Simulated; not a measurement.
# What HF and r²SCAN cost for C9H6N2

C9H6N2 (SMILES Cc1cc(C#N)cc(C#N)c1) has 17 atoms, and is taken here as neutral and with spin multiplicity 1. A run at the r²SCAN-D4/def2-SVP level (184 basis functions) took 0.86 s, on 8 threads of an Intel Xeon 6975P-C (Granite Rapids).

Neighbour distances: C–N 1.15 Å, C–C 1.39 to 1.50 Å, C–H 1.08 to 1.09 Å. Single points, computed with an electronic-structure code. Hardware for each run: 8 threads of an Intel Xeon 6975P-C (Granite Rapids).
- r²SCAN-D4 (def2-SVP, 184 functions; no search from other starts): 0.86 s; energy −455.44500 hartree, HOMO–LUMO gap 4.47 eV
- HF (STO-3G, 61 functions): 0.16 s; energy −447.57389 hartree

No ratio is drawn from the two times, since the runs differ in settings.

The r²SCAN-D4/def2-SVP run was launched with `dft run input.yaml --threads 8 --pin off --max-ram 20880MiB --events-out events.jsonl --progress --plain --runs-dir runs`.

Each time is the wall time of a single run on a shared host, where other jobs can slow it. The program was a development build of December 2026, and later builds may differ in speed. Unless noted, its times include a search for a lower state from other starts. Results belong to these settings; their convergence is not shown here.
